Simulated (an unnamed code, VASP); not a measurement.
The cost of calculations on NaF

The system is a crystal of composition NaF. A relaxation of cell and atoms at the r²SCAN+rVV10 level (4 atoms, 8×8×8 k mesh) finished in 35 s in the unnamed code, on 2 threads of an AMD EPYC 9R45 (Zen 5).

Starting cell: 4 atoms, space group Cmcm, edges of 5.253, 5.253 and 3.325 Å, angles of 90°, 90° and 145.8°, 12.89 Å³ per atom. Relaxation of cell and atoms, computed with the unnamed code. Settings: plane waves to 500 eV with PAW; an 8×8×8 k mesh; no spin polarisation. r²SCAN+rVV10 took 35 s on 2 threads of an AMD EPYC 9R45 (Zen 5). Result: relaxed volume 11.73 Å³/atom, gap 6.95 eV.

The cell is the same as at the start above. Single point with forces and stress, run with VASP 6.6.1. Settings: plane waves to 520 eV with PAW (F, Na_pv); an 8×8×6 k mesh; no spin polarisation; PBEsol. Result: gap 5.67 eV, pressure 0.0 GPa, largest force 0.010 eV/Å.

The r²SCAN+rVV10 run was launched with:
    dft run input.yaml --threads 2 --pin off --max-ram 2211MiB --backend cpu --events-out ev --progress --plain --runs-dir out

Each time is the wall time of a single run on a shared host, where other jobs can slow it. The unnamed code was a development build of December 2026, and later builds may differ in speed. Gaps are read on the k mesh, which can miss the band edges. The results hold for the settings shown, and need not be converged.
